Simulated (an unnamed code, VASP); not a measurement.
Timings for Ta2O5: PBEsol, B3LYP and more

The system is a periodic cell of composition Ta2O5. A run at the B3LYP level (28 atoms, 1×1×1 shifted k mesh) needed 30 s in the unnamed code, on 8 threads of an Arm Neoverse V2.

Cell: 28 atoms, space group Pbam, edges of 12.505, 6.727 and 13.272 Å, angles of 68.6°, 30.1° and 81.3°, 17.42 Å³ per atom. Single points with forces, computed with the unnamed code. Settings: a 1×1×1 shifted k mesh; no spin polarisation.

Method  Basis                         Gap (eV)  Pressure (GPa)  Largest force (eV/Å)  Wall time  Hardware                                            Notes
PBEsol  PAW (an earlier set), 420 eV  3.50      –               0.051                 2.3 s      8 threads, Arm Neoverse V2
r²SCAN  PAW (an earlier set), 500 eV  3.98      0.1             0.154                 8.5 s      1 × NVIDIA H100 + 2 threads, AMD EPYC 7R13 (Zen 3)  also stress
B3LYP   PAW (an earlier set), 420 eV  5.36      –               0.092                 30 s       8 threads, Arm Neoverse V2
HSE06   PAW (an earlier set), 420 eV  5.05      −0.7            0.269                 30 s       1 × NVIDIA H100 + 2 threads, AMD EPYC 7R13 (Zen 3)  also stress
PBE0    PAW (an earlier set), 420 eV  5.82      –               0.268                 33 s       8 threads, Arm Neoverse V2

No ratio to PBEsol is drawn for the higher levels, since the runs differ in hardware or settings. From PBEsol to B3LYP the gap goes from 3.50 to 5.36 eV.

The cell is the same as above. Single points with forces and stress, computed with VASP 6.6.1. Settings: no spin polarisation.

Method  Basis                   k mesh         Pressure (GPa)  Largest force (eV/Å)  Hardware                                             Notes
PBEsol  PAW (O, Ta_pv), 600 eV  1×1×1          0.4             1.030                 1 MPI rank, AMD EPYC (Zen 5)
r²SCAN  PAW (O, Ta_pv), 770 eV  1×1×1 shifted  1.2             0.087                 1 × NVIDIA H100 + 1 MPI rank, AMD EPYC 7R13 (Zen 3)  symmetry off; also fields on a grid
B3LYP   PAW (O, Ta_pv), 520 eV  1×1×1 shifted  3.6             0.179                 1 MPI rank, AMD EPYC (Zen 5)                         PRECFOCK = Fast; symmetry off; also fields on a grid

The B3LYP (unnamed code) run was launched with:
    dft run input.yaml --threads 8 --pin off --max-ram 19783MiB --backend cpu --events-out ev --progress --plain --runs-dir out

Each time is the wall time of a single run on a shared host, where other jobs can slow it. Other jobs may have used the GPU too. The times of the unnamed code are those of a development build of December 2026. Gaps are read on the k mesh, which can miss the band edges. The 1×1×1 mesh is coarse, and a denser one would cost more. Results belong to these settings; their convergence is not shown here.
